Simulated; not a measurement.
# C8H14HfS3: results and run times by method

C8H14HfS3 has 26 atoms, and is taken here with a charge of +1 and with spin multiplicity 2. A run at the B3LYP-D4/def2-TZVP level (483 basis functions) finished in 11 s, on one NVIDIA H100 GPU and 2 threads of an AMD EPYC 7R13 (Zen 3), building on an earlier run.

Neighbour distances include: Hf–S 2.44 Å, Hf–C 2.52 to 2.53 Å, C–S 1.83 Å, C–C 1.42 Å. Single points, computed with an electronic-structure code. Settings: def2-TZVP (483 functions); unrestricted; no search from other starts; density fitting; core potential. Each one ran with one NVIDIA H100 GPU and 2 threads of an AMD EPYC 7R13 (Zen 3).

| Method | Energy (hartree) | Wall time | Notes |
| --- | --- | --- | --- |
| PBE-D4 | −1555.02309 | 8.5 s | started from an earlier run |
| B3LYP-D4 | −1556.01316 | 11 s | started from an earlier run |
| PBE0-D4 | −1555.11388 | 16 s |  |

No ratio to PBE-D4 is drawn for B3LYP-D4 or PBE0-D4, because of different settings or a start from an earlier run.

The starting geometry is the same as above. Geometry optimisation, computed with an electronic-structure code. Settings: def2-SVP (268 functions); unrestricted; no search from other starts; core potential. r²SCAN-D4 took 2.9 min on one NVIDIA H100 GPU and 2 threads of an AMD EPYC 7R13 (Zen 3). Result: energy −1554.92780 hartree.

The B3LYP-D4/def2-TZVP run was launched with `dft run in.yaml --threads 2 --pin off --events-out ev --progress --plain --max-ram 31744MiB --backend cuda --devices 0, --max-vram 18GiB`.

Each time is the wall time of a single run on a host shared with other jobs, which makes it rough. Other jobs may have used the GPU too. The times of the program are those of a development build of December 2026. Results belong to these settings; their convergence is not shown here.
